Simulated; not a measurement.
# The cost of calculations on AgSnSiH4

AgSnSiH4 has 7 atoms, and is taken here as neutral and with spin multiplicity 2. A run at the CCSD(T)/def2-SVP level (95 basis functions) took 51 s, on 2 threads of an Intel Xeon at 2.7 GHz. Every run below took under a minute.

Neighbour distances include: Ag–Sn 2.74 Å, Sn–Si 2.71 Å, Ag–Si 2.54 Å, Sn–H 1.80 Å. Single points, run with an electronic-structure code. Settings: unrestricted; core potential. Hardware for each run: 2 threads of an Intel Xeon at 2.7 GHz.

| Method | Basis | Energy (hartree) | Correlation energy (hartree) | Wall time | Notes |
| --- | --- | --- | --- | --- | --- |
| MP2 | def2-TZVPP (204 functions) | −651.81232 | −1.15218 | 14 s | 9 frozen orbitals |
| CCSD(T) | def2-SVP (95 functions) | −651.13133 | −0.61708 | 51 s | 9 frozen orbitals |

No ratio is drawn from the two times, since the runs differ in settings.

Another geometry was used too. Neighbour distances include: Ag–Sn 2.86 Å, Sn–Si 2.57 Å, Ag–Si 2.67 Å, Sn–H 1.80 Å. Single point, run with an electronic-structure code. Settings: def2-SVP (95 functions); unrestricted; no search from other starts; core potential. r²SCAN-D4 took 3.6 s on 2 threads of an Intel Xeon at 2.7 GHz. Result: energy −653.10703 hartree.

The CCSD(T)/def2-SVP run was launched with `dft run input.yaml --threads 2 --pin off --max-ram 4350MiB --events-out events.jsonl --progress --plain --runs-dir runs`.

Each time is the wall time of a single run on a host shared with other jobs, which makes it rough. The times of the program are those of a development build of December 2026. Unless noted, its times include a search for a lower state from other starts. Results belong to these settings; their convergence is not shown here.
